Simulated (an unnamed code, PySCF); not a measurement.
# C5H6N2: results and run times by method

C5H6N2 (SMILES Cc1cncnc1) has 13 atoms, and is taken here as neutral and with spin multiplicity 1. A run at the CCSD(T)/def2-SVP level (128 basis functions) finished in 32 s in the unnamed code, on 2 threads of an Arm Neoverse V1.

Neighbour distances: C–N 1.33 Å, C–C 1.40 to 1.50 Å, C–H 1.10 Å. Single points, computed with the unnamed code. Each run used 2 threads of an Arm Neoverse V1.

| Method | Basis | Energy (hartree) | Correlation energy (hartree) | Wall time | Notes |
| --- | --- | --- | --- | --- | --- |
| MP2 | def2-TZVPP (301 functions) | −303.02680 | −1.18947 | 13 s | 7 frozen orbitals |
| CCSD(T) | def2-SVP (128 functions) | −302.55925 | −1.05838 | 32 s | 7 frozen orbitals |

No cost ratio is given, since the runs differ in settings.

Another geometry was used too. Neighbour distances: C–N 1.32 Å, C–C 1.39 to 1.49 Å, C–H 1.08 to 1.09 Å. TDDFT calculation with polarisability, computed with PySCF 2.14.0 (with in-house routines). Settings: def2-SVPD (188 functions); density fitting; PBE0 (6 singlets and 2 triplets). Result: lowest singlet excitation 4.28 eV, HOMO–LUMO gap 6.05 eV.

Neighbour distances: C–N 1.32 Å, C–C 1.39 to 1.49 Å, C–H 1.08 to 1.09 Å. Single point, computed with the unnamed code. Settings: def2-SVP (128 functions); no search from other starts. r²SCAN-D4 took 2.6 s on 2 threads of an Arm Neoverse V1. Result: energy −303.24070 hartree, HOMO–LUMO gap 3.99 eV.

The CCSD(T)/def2-SVP run was launched with `dft run input.yaml --threads 2 --pin off --max-ram 5220MiB --events-out events.jsonl --progress --plain --runs-dir runs`.

Times are wall-clock times, each measured once on a host shared with other jobs, which makes it rough. The times of the unnamed code are those of a development build of December 2026. Unless noted, its times include a search for a lower state from other starts. Results belong to these settings; their convergence is not shown here.
